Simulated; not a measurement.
C4H9OPS at 3 levels of theory: results, times and hardware

C4H9OPS (SMILES CC(=O)C[PH](C)=S) has 16 atoms, and is taken here as neutral and with spin multiplicity 1. A run at the CCSD(T)/def2-SVP level (151 basis functions) needed 35 s, on 4 threads of an Arm Neoverse V1.

Neighbour distances include: P–S 1.96 Å, C–P 1.83 to 1.86 Å, C–O 1.21 Å, C–C 1.51 to 1.53 Å. Single points, computed with an electronic-structure code. Each run used 4 threads of an Arm Neoverse V1.

Method   Basis                       Energy (hartree)  Correlation energy (hartree)  Wall time  Notes
MP2      def2-TZVPP (365 functions)  −971.23335        −1.24002                      12 s       15 frozen orbitals
CCSD(T)  def2-SVP (151 functions)    −970.55496        −1.09463                      35 s       15 frozen orbitals

No cost ratio is given, since the runs differ in settings.

Another geometry was used too. Neighbour distances include: P–S 1.93 Å, C–P 1.83 to 1.85 Å, C–O 1.21 Å, C–C 1.49 to 1.51 Å. Single point, run with an electronic-structure code. Settings: def2-SVP (151 functions); no search from other starts. r²SCAN-D4 took 2.4 s on 4 threads of an Arm Neoverse V1. Result: energy −972.04881 hartree.

The CCSD(T)/def2-SVP run was launched with:
    dft run input.yaml --threads 4 --pin off --max-ram 7830MiB --events-out events.jsonl --progress --plain --runs-dir runs

Each time is the wall time of a single run on a shared host, where other jobs can slow it. The times of the program are those of a development build of December 2026. Unless noted, its times include a search for a lower state from other starts. The results hold for the settings shown, and need not be converged.
